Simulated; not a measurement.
# C5H4FN: results and run times by method

C5H4FN (SMILES C=CC=C(F)C#N) has 11 atoms, and is taken here as neutral and with spin multiplicity 1. A run at the CCSD(T)/def2-SVP level (118 basis functions) took 25 s, on 2 threads of an Arm Neoverse V1. Every run below took under a minute.

Neighbour distances: C–F 1.35 Å, C–N 1.18 Å, C–C 1.35 to 1.45 Å, C–H 1.10 Å. Single points, run with an electronic-structure code. Hardware for each run: 2 threads of an Arm Neoverse V1.

| Method | Basis | Energy (hartree) | Correlation energy (hartree) | Wall time | Notes |
| --- | --- | --- | --- | --- | --- |
| MP2 | def2-TZVPP (273 functions) | −346.84165 | −1.21682 | 10 s | 7 frozen orbitals |
| CCSD(T) | def2-SVP (118 functions) | −346.28608 | −1.06438 | 25 s | 7 frozen orbitals |

No ratio is drawn from the two times, since the runs differ in settings.

Another geometry was used too. Neighbour distances: C–F 1.35 Å, C–N 1.15 Å, C–C 1.33 to 1.44 Å, C–H 1.08 Å. Single point, computed with an electronic-structure code. Settings: def2-SVP (118 functions); no search from other starts. r²SCAN-D4 took 2.3 s on 2 threads of an Arm Neoverse V1. Result: energy −347.01267 hartree.

The CCSD(T)/def2-SVP run was launched with `dft run input.yaml --threads 2 --pin off --max-ram 4350MiB --events-out events.jsonl --progress --plain --runs-dir runs`.

Each time is the wall time of a single run on a host shared with other jobs, which makes it rough. The program was a development build of December 2026, and later builds may differ in speed. Unless noted, its times include a search for a lower state from other starts. The results hold for the settings shown, and need not be converged.
